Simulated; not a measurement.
# Timings for Ge5Se: PBE, MP2 and more

Ge5Se has 6 atoms, and is taken here as neutral and with spin multiplicity 1. A run at the MP2/def2-TZVP level (288 basis functions) took 19 s, on 4 threads of an Arm Neoverse V2, building on an earlier run. Every run below took under a minute.

Neighbour distances: Ge–Se 2.61 Å, Ge–Ge 2.64 to 2.70 Å. Single points, computed with an electronic-structure code. Settings: def2-TZVP (288 functions); no search from other starts; started from an earlier run. Hardware for each run: 4 threads of an Arm Neoverse V2.

| Method | Energy (hartree) | Correlation energy (hartree) | HOMO–LUMO gap (eV) | Dipole (D) | Wall time | Notes |
| --- | --- | --- | --- | --- | --- | --- |
| PBE-D4 | −12784.83401 | – | 1.87 | 0.17 | 8.0 s | also forces |
| r²SCAN-D4 | −12786.66299 | – | 2.06 | – | 14 s |  |
| BHLYP-D4 | −12786.60481 | – | 4.72 | – | 16 s |  |
| PBE0-D4 | −12785.14639 | – | 3.28 | – | 25 s |  |
| MP2 | −12778.24345 | −1.49327 | – | – | 19 s | 54 frozen orbitals |

No ratio to PBE-D4 is drawn for the higher levels, since the runs differ in settings.

The MP2 run was launched with `dft run in.yaml --threads 4 --pin off --events-out ev --progress --plain --max-ram 4787MiB`.

Each time is the wall time of a single run on a host shared with other jobs, which makes it rough. The program was a development build of December 2026, and later builds may differ in speed. The results hold for the settings shown, and need not be converged.
